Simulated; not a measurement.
C7H5F at 3 levels of theory: results, times and hardware

C7H5F (SMILES C#CC1=CC=C(F)C1) has 13 atoms, and is taken here as neutral and with spin multiplicity 1. A run at the CCSD(T)/def2-SVP level (137 basis functions) finished in 81 s, on 2 threads of an Intel Xeon at 2.5 GHz (Skylake/Cascade Lake). Every run below took under five minutes.

Neighbour distances: C–F 1.33 Å, C–C 1.22 to 1.52 Å, C–H 1.07 to 1.10 Å. Single points, computed with an electronic-structure code. Hardware for each run: 2 threads of an Intel Xeon at 2.5 GHz (Skylake/Cascade Lake).

Method   Basis                       Energy (hartree)  Correlation energy (hartree)  Wall time  Notes
MP2      def2-TZVPP (318 functions)  −368.79095        −1.33298                      38 s       8 frozen orbitals
CCSD(T)  def2-SVP (137 functions)    −368.20901        −1.17097                      81 s       8 frozen orbitals

No ratio is drawn from the two times, since the runs differ in settings.

Another geometry was used too. Neighbour distances: C–F 1.34 Å, C–C 1.20 to 1.50 Å, C–H 1.05 to 1.09 Å. Single point, computed with an electronic-structure code. Settings: def2-SVP (137 functions); no search from other starts. r²SCAN-D4 took 4.2 s on 2 threads of an Intel Xeon at 2.5 GHz (Skylake/Cascade Lake). Result: energy −369.00970 hartree, HOMO–LUMO gap 3.30 eV.

The CCSD(T)/def2-SVP run was launched with:
    dft run input.yaml --threads 2 --pin off --max-ram 5220MiB --events-out events.jsonl --progress --plain --runs-dir runs

Each time is the wall time of a single run on a shared host, where other jobs can slow it. The program was a development build of December 2026, and later builds may differ in speed. Unless noted, its times include a search for a lower state from other starts. Results belong to these settings; their convergence is not shown here.
